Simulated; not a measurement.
# CH4OSeSn: results and run times by method

CH4OSeSn (SMILES [Se]=C[O][SnH3]) has 8 atoms, and is taken here as neutral and with spin multiplicity 3, which need not be its ground state. A run at the HSE06/x2c-TZVPPall level (226 basis functions) needed 9.0 s, on 4 threads of an Intel Xeon 6975P-C (Granite Rapids).

Neighbour distances include: Sn–O 2.02 Å, C–Se 1.77 Å, C–O 1.30 Å, Sn–H 1.69 to 1.70 Å. Single point, run with an electronic-structure code. Settings: x2c-TZVPPall (226 functions); unrestricted. HSE06 took 9.0 s on 4 threads of an Intel Xeon 6975P-C (Granite Rapids). Result: energy −8721.52734 hartree.

Another geometry was used too. Neighbour distances include: Sn–O 2.02 Å, C–Se 1.73 Å, C–O 1.33 Å, Sn–H 1.62 to 1.71 Å. The geometry need not be a minimum. Single point with forces, run with an electronic-structure code. Settings: def2-TZVPD (226 functions); restricted open-shell; density fitting; core potential. LDA took 5.5 s on 4 threads of an Intel Xeon 6975P-C (Granite Rapids). Result: energy −2726.82821 hartree, dipole 3.20 D.

The HSE06/x2c-TZVPPall run was launched with `dft run in.yaml --threads 4 --pin off --events-out ev --progress --plain --max-ram 10444MiB`.

Times are wall-clock times, each measured once on a shared host, where other jobs can slow it. The program was a development build of December 2026, and later builds may differ in speed. Unless noted, its times include a search for a lower state from other starts. Results belong to these settings; their convergence is not shown here.
